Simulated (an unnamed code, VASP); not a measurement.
# How long does r²SCAN take for Ti15Si32?

The system is a supercell of composition Ti15Si32. A run at the r²SCAN level (47 atoms, 2×2×2 k mesh) took 97 min in VASP, with 1 MPI rank on an Intel Xeon.

Cell: 47 atoms, edges of 9.568, 9.568 and 9.814 Å, angles of 104.3°, 104.3° and 119.7°, 14.48 Å³ per atom. Single points with forces and stress, run with VASP 6.6.1. Settings: a 2×2×2 k mesh; no spin polarisation. Hardware for each run: 1 MPI rank on an Intel Xeon.

| Method | Basis | Gap (eV) | Pressure (GPa) | Largest force (eV/Å) | Wall time | Notes |
| --- | --- | --- | --- | --- | --- | --- |
| LDA | PAW (Si, Ti_sv), 400 eV | none | −7.6 | 0.130 | 26 min |  |
| PBEsol | PAW (Si, Ti_sv), 400 eV | none | −4.7 | 0.068 | 39 min |  |
| r²SCAN | PAW (Si, Ti_sv), 440 eV | none | −2.9 | 0.084 | 97 min | also fields on a grid |

No ratio to LDA is drawn for r²SCAN, since the runs differ in settings. The time of r²SCAN includes a first step with PBE, which took 39 min.

Another structure of this composition, at the start: 47 atoms, edges of 9.558, 8.226 and 8.522 Å, angles of 90°, 14.26 Å³ per atom. Relaxation of the atoms, computed with the unnamed code. Further output: fields on a grid. Settings: plane waves to 500 eV with PAW; a 4×4×4 k mesh; no spin polarisation. r²SCAN result: no gap.

Each step of the r²SCAN (VASP) run was launched with `mpirun -np 1 vasp_std > vasp.out`.

Each time is the wall time of a single run on a host shared with other jobs, which makes it rough. The unnamed code was a development build of December 2026. Results belong to these settings; their convergence is not shown here.
